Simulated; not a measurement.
# Timings for InGaH3Cl: r²SCANh and HSE06

InGaH3Cl has 6 atoms, and is taken here as neutral and with spin multiplicity 3, which need not be its ground state. A run at the HSE06/def2-TZVP level (153 basis functions) finished in 26 s, on 2 threads of an Arm Neoverse V2. Every run below took under a minute.

Neighbour distances: In–Ga 2.83 Å, In–Cl 2.54 Å, Ga–Cl 2.58 Å, In–H 1.69 to 1.81 Å. Single point, computed with an electronic-structure code. Settings: def2-TZVP (153 functions); unrestricted; core potential. HSE06 took 26 s on 2 threads of an Arm Neoverse V2. Result: energy −2576.48132 hartree.

Another geometry was used too. Neighbour distances: In–Ga 2.84 Å, In–Cl 2.59 Å, Ga–Cl 2.63 Å, In–H 1.74 to 1.85 Å. The geometry need not be a minimum. Single point with forces, computed with an electronic-structure code. Settings: STO-3G (57 functions); unrestricted. r²SCANh took 46 s on 2 threads of an Arm Neoverse V2. Result: energy −8044.36299 hartree, dipole 3.13 D.

The HSE06/def2-TZVP run was launched with `dft run in.yaml --threads 2 --pin off --events-out ev --progress --plain --max-ram 4352MiB`.

Times are wall-clock times, each measured once on a host shared with other jobs, which makes it rough. The times of the program are those of a development build of December 2026. Unless noted, its times include a search for a lower state from other starts. The results hold for the settings shown, and need not be converged.
